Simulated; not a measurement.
# How long does r²SCAN take for C4H2FN3?

C4H2FN3 (SMILES N#Cn1cc(F)cn1) has 10 atoms, and is taken here as neutral and with spin multiplicity 1. A run at the r²SCAN-D4/def2-SVP level (122 basis functions) finished in 2.6 s, on 2 threads of an Arm Neoverse V1. Every run below took under ten seconds.

Neighbour distances include: C–F 1.33 Å, N–N 1.34 Å, C–N 1.14 to 1.37 Å, C–C 1.37 to 1.41 Å. Single points, run with an electronic-structure code. Each run used 2 threads of an Arm Neoverse V1.
- r²SCAN-D4 (def2-SVP, 122 functions; no search from other starts): 2.6 s; energy −417.11358 hartree, HOMO–LUMO gap 4.94 eV
- HF (STO-3G, 42 functions): 0.24 s; energy −409.95218 hartree

No cost ratio is given, since the runs differ in settings.

The r²SCAN-D4/def2-SVP run was launched with `dft run input.yaml --threads 2 --pin off --max-ram 5220MiB --events-out events.jsonl --progress --plain --runs-dir runs`.

Times are wall-clock times, each measured once on a host shared with other jobs, which makes it rough. The times of the program are those of a development build of December 2026. Unless noted, its times include a search for a lower state from other starts. The results hold for the settings shown, and need not be converged.
